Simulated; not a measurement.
# GaAlSiH2O at 3 levels of theory: results, times and hardware

GaAlSiH2O has 6 atoms, and is taken here as neutral and with spin multiplicity 1. A run at the CCSD(T)/def2-TZVP level (165 basis functions) finished in 48 s, on 2 threads of an Arm Neoverse V1. Every run below took under a minute.

Neighbour distances: Ga–O 1.85 Å, Al–Si 2.41 Å, Al–O 1.70 Å, Si–H 1.53 Å. Single points, run with an electronic-structure code. Each run used 2 threads of an Arm Neoverse V1.
- PBE0 (def2-TZVPD, 198 functions; also forces): 9.6 s; energy −2532.72630 hartree, HOMO–LUMO gap 4.04 eV, dipole 4.42 D
- CCSD(T) (def2-TZVP, 165 functions; 20 frozen orbitals): 48 s; energy −2530.88605 hartree, correlation energy −0.67011 hartree

No cost ratio is given, since the runs differ in settings.

Another geometry was used too. Neighbour distances: Ga–O 1.84 Å, Al–Si 2.36 Å, Al–O 1.69 Å, Si–H 1.52 Å. Single point, computed with an electronic-structure code. Settings: def2-SVP (92 functions); no search from other starts. r²SCAN-D4 took 2.0 s on 2 threads of an Arm Neoverse V1. Result: energy −2532.66898 hartree.

The CCSD(T)/def2-TZVP run was launched with `dft run input.yaml --threads 2 --pin off --max-ram 4350MiB --events-out events.jsonl --progress --plain --runs-dir runs`.

Times are wall-clock times, each measured once on a shared host, where other jobs can slow it. The program was a development build of December 2026, and later builds may differ in speed. Unless noted, its times include a search for a lower state from other starts. Results belong to these settings; their convergence is not shown here.
